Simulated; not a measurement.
# Timings for CH5OSSi: HF and r²SCAN

CH5OSSi (SMILES C[SH+][SiH]=O) has 9 atoms, and is taken here with a charge of +1 and with spin multiplicity 1. A run at the r²SCAN-D4/def2-SVP level (89 basis functions) needed 4.2 s, on 1 thread of an Arm Neoverse N1.

Neighbour distances include: Si–S 2.35 Å, C–S 1.82 Å, Si–O 1.49 Å, S–H 1.34 Å. Single points, run with an electronic-structure code. Hardware for each run: 1 thread of an Arm Neoverse N1.

| Method | Basis | Energy (hartree) | Wall time | Notes |
| --- | --- | --- | --- | --- |
| r²SCAN-D4 | def2-SVP (89 functions) | −803.30439 | 4.2 s | no search from other starts |
| HF | STO-3G (33 functions) | −792.69553 | 0.32 s |  |

No ratio is drawn from the two times, since the runs differ in settings.

The r²SCAN-D4/def2-SVP run was launched with `dft run input.yaml --threads 1 --pin off --max-ram 2610MiB --events-out events.jsonl --progress --plain --runs-dir runs`.

Each time is the wall time of a single run on a host shared with other jobs, which makes it rough. The times of the program are those of a development build of December 2026. Unless noted, its times include a search for a lower state from other starts. The results hold for the settings shown, and need not be converged.
